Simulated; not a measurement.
# Ge4H2O9: results and run times by method

Ge4H2O9 has 15 atoms, and is taken here as neutral and with spin multiplicity 1. A run at the MP2/def2-SVP level (264 basis functions) took 36 s, on 4 threads of an Intel Xeon at 2.5 GHz, building on an earlier run. Every run below took under a minute.

Neighbour distances: Ge–Ge 2.54 Å, Ge–O 1.64 to 1.86 Å, O–H 0.98 to 1.00 Å. Single points, computed with an electronic-structure code. Settings: no search from other starts. Each one ran with 4 threads of an Intel Xeon at 2.5 GHz.

| Method | Basis | Energy (hartree) | Correlation energy (hartree) | HOMO–LUMO gap (eV) | Dipole (D) | Wall time | Notes |
| --- | --- | --- | --- | --- | --- | --- | --- |
| PBE-D4 | def2-SVP (264 functions) | −8982.98052 | – | 2.83 | – | 8.5 s | started from an earlier run |
| r²SCAN-D4 | def2-TZVP (483 functions) | −8986.45297 | – | 3.40 | 4.50 | 49 s | started from an earlier run; also forces |
| HF | 6-31G (193 functions) | −8974.93845 | – | 12.25 | – | 11 s |  |
| B3LYP-D4 | 6-31G (193 functions) | −8985.03821 | – | 4.36 | – | 17 s |  |
| PBE0-D4 | def2-SVP (264 functions) | −8983.12944 | – | 5.30 | – | 22 s | started from an earlier run |
| MP2 | def2-SVP (264 functions) | −8977.53188 | −2.58465 | – | – | 36 s | 45 frozen orbitals; started from an earlier run |

With matching settings and hardware, B3LYP-D4/6-31G took about 1.5 times as long as HF/6-31G. No ratio to HF/6-31G is drawn for PBE0-D4/def2-SVP or MP2/def2-SVP, since the runs differ in settings.

The MP2/def2-SVP run was launched with `dft run in.yaml --threads 4 --pin off --events-out ev --progress --plain --max-ram 6963MiB`.

Each time is the wall time of a single run on a shared host, where other jobs can slow it. The program was a development build of December 2026, and later builds may differ in speed. Results belong to these settings; their convergence is not shown here.
